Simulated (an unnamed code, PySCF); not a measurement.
# Timings for CH7GaSn: PBE, CCSD(T) and more

CH7GaSn (SMILES [CH3][SnH2][GaH2]) has 10 atoms, and is taken here as neutral and with spin multiplicity 1. A run at the CCSD(T)/def2-TZVPP level (227 basis functions) needed 9.9 min in the unnamed code, on 2 threads of an Arm Neoverse V1.

Neighbour distances include: Ga–Sn 2.62 Å, Sn–C 2.15 Å, Sn–H 1.72 Å, Ga–H 1.57 to 1.58 Å. Single points, run with the unnamed code. Settings: core potential.

| Method | Basis | Energy (hartree) | Correlation energy (hartree) | HOMO–LUMO gap (eV) | Dipole (D) | Wall time | Hardware | Notes |
| --- | --- | --- | --- | --- | --- | --- | --- | --- |
| BLYP-D4 | def2-TZVPP (227 functions) | −2181.45300 | – | 3.17 | – | 3.7 s | 2 threads, Arm Neoverse V1 |  |
| revPBE-D4 | def2-TZVPP (227 functions) | −2181.37106 | – | 3.31 | – | 3.7 s | 2 threads, Arm Neoverse V1 |  |
| B97M-V | def2-TZVPP (227 functions) | −2181.09939 | – | 3.55 | – | 19 s | 2 threads, Arm Neoverse V1 |  |
| r²SCAN-D4 | def2-TZVPP (227 functions) | −2181.50328 | – | 3.71 | 0.72 | 8.5 s | 2 threads, Arm Neoverse V1 | also forces |
| HF | def2-SVP (107 functions) | −2178.23020 | – | 10.06 | – | 4.8 s | 1 thread, Arm Neoverse V2 |  |
| CAM-B3LYP-D4 | def2-TZVPP (227 functions) | −2181.54188 | – | 7.12 | – | 7.0 s | 2 threads, Arm Neoverse V1 |  |
| HSE06-D4 | def2-TZVPP (227 functions) | −2181.15814 | – | 4.27 | – | 6.5 s | 2 threads, Arm Neoverse V1 |  |
| PBE0-D4 | def2-TZVPP (227 functions) | −2181.16422 | – | 5.02 | – | 6.0 s | 2 threads, Arm Neoverse V1 |  |
| B2PLYP | def2-TZVPP (227 functions) | −2180.83856 | – | – | – | 10 s | 2 threads, Arm Neoverse V1 | 14 frozen orbitals |
| MP2 | def2-mTZVPP (126 functions) | −2179.02082 | −0.50533 | – | – | 2.3 s | 2 threads, Arm Neoverse V1 | 14 frozen orbitals |
| RPA@PBE | def2-TZVPP (227 functions) | −2179.67254 | −1.19844 | – | – | 11 s | 2 threads, Arm Neoverse V1 | 14 frozen orbitals |
| CCSD(T) | def2-TZVPP (227 functions) | −2179.33850 | −0.80412 | – | – | 9.9 min | 2 threads, Arm Neoverse V1 | 14 frozen orbitals |

At the same numerical settings on the same kind of machine, B2PLYP/def2-TZVPP took about 2.7 times as long as BLYP-D4/def2-TZVPP, RPA@PBE/def2-TZVPP about 3.0 times and CCSD(T)/def2-TZVPP about 160 times. No ratio to BLYP-D4/def2-TZVPP is drawn for r²SCAN-D4/def2-TZVPP or MP2/def2-mTZVPP, since the runs differ in settings.

The geometry is the same as above. Single points, computed with PySCF 2.14.0. Settings: core potential. Each run used 1 thread of an Intel Xeon at 2.7 GHz.

| Method | Basis | Energy (hartree) | HOMO–LUMO gap (eV) | Dipole (D) | Notes |
| --- | --- | --- | --- | --- | --- |
| PBE | def2-TZVP (171 functions) | −2181.09158 | 3.25 | 0.72 | also forces |
| r²SCAN | def2-SVP (107 functions) | −2181.19815 | 3.74 | 0.71 | also forces |
| HF | def2-SVP (107 functions) | −2178.23020 | 10.06 | 0.70 | also forces |
| B3LYP | def2-TZVP (171 functions) | −2181.59402 | 4.58 | 0.70 | also forces |
| B2PLYP | def2-SVP (107 functions) | −2180.44718 | – | – | 14 frozen orbitals |

At the same numerical settings on the same kind of machine, B3LYP/def2-TZVP took about as long as PBE/def2-TZVP. No ratio to PBE/def2-TZVP is drawn for r²SCAN/def2-SVP or B2PLYP/def2-SVP, since the runs differ in settings.

The CCSD(T)/def2-TZVPP run was launched with `dft run in.yaml --threads 2 --pin off --events-out ev --progress --plain --max-ram 4352MiB`.

Each time is the wall time of a single run on a host shared with other jobs, which makes it rough. The times of the unnamed code are those of a development build of December 2026. Unless noted, its times include a search for a lower state from other starts. The results hold for the settings shown, and need not be converged.
